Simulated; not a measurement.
# What PBEsol and HSE06 cost for Y9In7O24

The system is a periodic cell of composition Y9In7O24. A run at the HSE06+SOC level (80 atoms, 1×1×1 k mesh) took 6.9 min, on one NVIDIA H100 GPU and 4 threads of an AMD EPYC 7R13 (Zen 3). Every run below took under ten minutes.

Cell: 80 atoms, space group P1, edges of 10.387 Å, angles of 90°, 14.01 Å³ per atom. Single point with forces, populations and analysis of states, computed with an electronic-structure code. Settings: plane waves to 420 eV with fully relativistic PAW; a 1×1×1 k mesh; noncollinear spin. HSE06+SOC took 6.9 min on one NVIDIA H100 GPU and 4 threads of an AMD EPYC 7R13 (Zen 3). Result: gap 4.05 eV, largest force 0.186 eV/Å.

Starting cell: 80 atoms, space group P1, edges of 10.376 Å, angles of 90°, 13.96 Å³ per atom. Relaxation of the atoms and part of the cell, run with an electronic-structure code. Further output: populations. Settings: plane waves to 420 eV with PAW; a 1×1×1 shifted k mesh; no spin polarisation; symmetry off. PBEsol took 12 s on one NVIDIA H100 GPU and 4 threads of an AMD EPYC 7R13 (Zen 3). Result: relaxed volume 14.01 Å³/atom, gap 3.06 eV.

The HSE06+SOC run was launched with `dft run in.yaml --threads 4 --pin off --max-ram 42750MiB --runs-dir r --events-out ev --progress --plain --backend cuda --devices 0, --max-vram 37GiB`.

Each time is the wall time of a single run on a host shared with other jobs, which makes it rough. Other jobs may have used the GPU too. The program was a development build of December 2026, and later builds may differ in speed. With spin, its times can include a search for a lower state. Gaps are read on the k mesh, which can miss the band edges. The results hold for the settings shown, and need not be converged.
